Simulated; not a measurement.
# The cost of calculations on CH5AlBN

CH5AlBN has 9 atoms, and is taken here as neutral and with spin multiplicity 1. A run at the CCSD(T)/def2-TZVP level (160 basis functions) took 34 s, on 2 threads of an Intel Xeon at 2.5 GHz (Skylake/Cascade Lake).

Neighbour distances include: Al–N 1.84 Å, Al–C 1.98 Å, Al–B 2.33 Å, B–N 1.42 Å. Single points, computed with an electronic-structure code. Each run used 2 threads of an Intel Xeon at 2.5 GHz (Skylake/Cascade Lake).

| Method | Basis | Energy (hartree) | HOMO–LUMO gap (eV) | Wall time | Notes |
| --- | --- | --- | --- | --- | --- |
| r²SCAN-D4 | def2-SVP (85 functions) | −362.92500 | 4.66 | 2.6 s | no search from other starts |
| HF | STO-3G (29 functions) | −357.50779 | – | 0.34 s |  |

No cost ratio is given, since the runs differ in settings.

Another geometry was used too. Neighbour distances include: Al–N 1.82 Å, Al–C 1.95 Å, Al–B 2.31 Å, B–N 1.42 Å. Single point, run with an electronic-structure code. Settings: def2-TZVP (160 functions). CCSD(T) (8 frozen orbitals) took 34 s on 2 threads of an Intel Xeon at 2.5 GHz (Skylake/Cascade Lake). Result: energy −362.53137 hartree, correlation energy −0.59917 hartree.

The CCSD(T)/def2-TZVP run was launched with `dft run input.yaml --threads 2 --pin off --max-ram 4350MiB --events-out events.jsonl --progress --plain --runs-dir runs`.

Times are wall-clock times, each measured once on a host shared with other jobs, which makes it rough. The program was a development build of December 2026, and later builds may differ in speed. Unless noted, its times include a search for a lower state from other starts. The results hold for the settings shown, and need not be converged.
